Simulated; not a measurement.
# What PBE and PBE0 cost for C2H5BN

C2H5BN has 9 atoms, and is taken here with a charge of +1 and with spin multiplicity 1. A geometry optimisation at the PBE0-D4/def2-TZVP level (154 basis functions) took 39 s, on 2 threads of an Intel Xeon 6975P-C (Granite Rapids). Every run below took under a minute.

Neighbour distances at the start include: C–N 1.16 Å, B–N 1.51 Å, B–C 1.49 Å, C–H 1.10 to 1.11 Å. Geometry optimisation, run with an electronic-structure code. Settings: def2-TZVP (154 functions). PBE0-D4 took 39 s on 2 threads of an Intel Xeon 6975P-C (Granite Rapids). Result: energy −158.38122 hartree.

Neighbour distances at the start include: C–N 1.13 Å, B–N 1.42 Å, B–C 1.58 Å, C–H 1.06 to 1.08 Å. Geometry optimisation, computed with an electronic-structure code. Settings: def2-SVP (81 functions). PBE-D4 took 5.5 s on 2 threads of an Intel Xeon 6975P-C (Granite Rapids). Result: energy −158.13462 hartree.

The PBE0-D4/def2-TZVP run was launched with `dft run in.yaml --threads 2 --pin off --events-out ev --progress --plain --max-ram 4352MiB`.

Times are wall-clock times, each measured once on a host shared with other jobs, which makes it rough. The program was a development build of December 2026, and later builds may differ in speed. Unless noted, its times include a search for a lower state from other starts. Results belong to these settings; their convergence is not shown here.
